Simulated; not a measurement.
Ge2H8O8 at 10 levels of theory: results, times and hardware

Ge2H8O8 has 18 atoms, and is taken here as neutral and with spin multiplicity 1. A run at the CCSD(T)/def2-TZVPP level took 60 s, on one NVIDIA H100 GPU and 4 threads of an AMD EPYC 7R13 (Zen 3). Every run below took under five minutes.

Neighbour distances: Ge–O 1.73 to 2.00 Å, O–H 0.96 to 1.12 Å. The geometry comes from a search for a transition state. Single points, run with an electronic-structure code. Settings: def2-TZVPP. Each one ran with one NVIDIA H100 GPU and 4 threads of an AMD EPYC 7R13 (Zen 3).

Method     Energy (hartree)  Dipole (D)  Wall time  Notes
LDA        −4750.53527       2.38        3.4 s      also forces
PBE-D4     −4759.88212       2.28        2.6 s      also forces
B97M-V     −4760.15897       2.27        3.5 s      also forces
r²SCAN-D4  −4760.83386       2.34        2.9 s      also forces
B3LYP-D4   −4761.23531       2.34        3.5 s      also forces
PBE0-D4    −4759.97619       2.35        3.9 s      also forces
ωB97M-V    −4760.73002       2.35        7.7 s      also forces
PBE-QIDH   −4759.24806       –           6.4 s
MP2        −4757.25935       –           3.1 s
CCSD(T)    −4757.34532       –           60 s

No ratio to PBE-D4 is drawn for the higher levels, because of different settings or a GPU on a shared host.

Times are wall-clock times, each measured once on a shared host, where other jobs can slow it. Other jobs may have used the GPU too. The times of the program are those of a development build of December 2026. Unless noted, its times include a search for a lower state from other starts. Results belong to these settings; their convergence is not shown here.
